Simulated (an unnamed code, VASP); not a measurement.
# PbTe2 at 3 levels of theory: results, times and hardware

The system is a crystal of composition PbTe2. A run at the HSE06 level (6 atoms, 2×2×2 k mesh) finished in 29 s in the unnamed code, on 4 threads of an Arm Neoverse V1.

Cell: 6 atoms, space group P4_2/mnm, edges of 6.314, 6.314 and 5.884 Å, angles of 90°, 39.10 Å³ per atom. Single points with forces and stress, computed with the unnamed code. Settings: plane waves to 420 eV with PAW; no spin polarisation. Each one ran with 4 threads of an Arm Neoverse V1.

| Method | k mesh | Gap (eV) | Pressure (GPa) | Largest force (eV/Å) | Wall time |
| --- | --- | --- | --- | --- | --- |
| PBE | 4×4×4 | none | 0.7 | 0.046 | 3.6 s |
| HSE06 | 2×2×2 | none | 0.9 | 0.498 | 29 s |

No ratio is drawn from the two times, since the runs differ in settings.

Starting cell: 6 atoms, space group P4_2/mnm, edges of 6.239, 6.239 and 5.783 Å, angles of 90°, 37.51 Å³ per atom. Relaxation of cell and atoms, computed with VASP 6.6.1. Settings: plane waves to 550 eV with PAW (Pb_d, Te); a 4×4×4 k mesh; no spin polarisation; r²SCAN+rVV10 with 1 MPI rank on an AMD EPYC (Zen 5). Result: relaxed volume 38.29 Å³/atom, no gap.

r²SCAN+rVV10 includes a first relaxation with PBE.

The HSE06 run was launched with `dft run input.yaml --threads 4 --pin off --max-ram 4608MiB --backend cpu --events-out ev --progress --plain --runs-dir out`.

Times are wall-clock times, each measured once on a host shared with other jobs, which makes it rough. The unnamed code was a development build of December 2026, and later builds may differ in speed. The 2×2×2 mesh is coarse, and a denser one would cost more. Results belong to these settings; their convergence is not shown here.
